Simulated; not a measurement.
# How long does r²SCAN take for BSi3H8Cl?

BSi3H8Cl (SMILES B[SiH2][SiH2][SiH2]Cl) has 13 atoms, and is taken here as neutral and with spin multiplicity 1. A run at the r²SCAN-D4/def2-SVP level (126 basis functions) took 5.7 s, on 2 threads of an AMD EPYC (Zen 3). Every run below took under ten seconds.

Neighbour distances include: Si–Cl 2.04 Å, Si–Si 2.32 to 2.35 Å, B–Si 1.94 Å, Si–H 1.46 to 1.48 Å. Single points, computed with an electronic-structure code. Each run used 2 threads of an AMD EPYC (Zen 3).

| Method | Basis | Energy (hartree) | HOMO–LUMO gap (eV) | Wall time | Notes |
| --- | --- | --- | --- | --- | --- |
| r²SCAN-D4 | def2-SVP (126 functions) | −1357.76593 | 3.87 | 5.7 s | no search from other starts |
| HF | STO-3G (49 functions) | −1340.48303 | – | 1.0 s |  |

No ratio is drawn from the two times, since the runs differ in settings.

The r²SCAN-D4/def2-SVP run was launched with `dft run input.yaml --threads 2 --pin off --max-ram 5220MiB --events-out events.jsonl --progress --plain --runs-dir runs`.

Times are wall-clock times, each measured once on a shared host, where other jobs can slow it. The times of the program are those of a development build of December 2026. Unless noted, its times include a search for a lower state from other starts. Results belong to these settings; their convergence is not shown here.
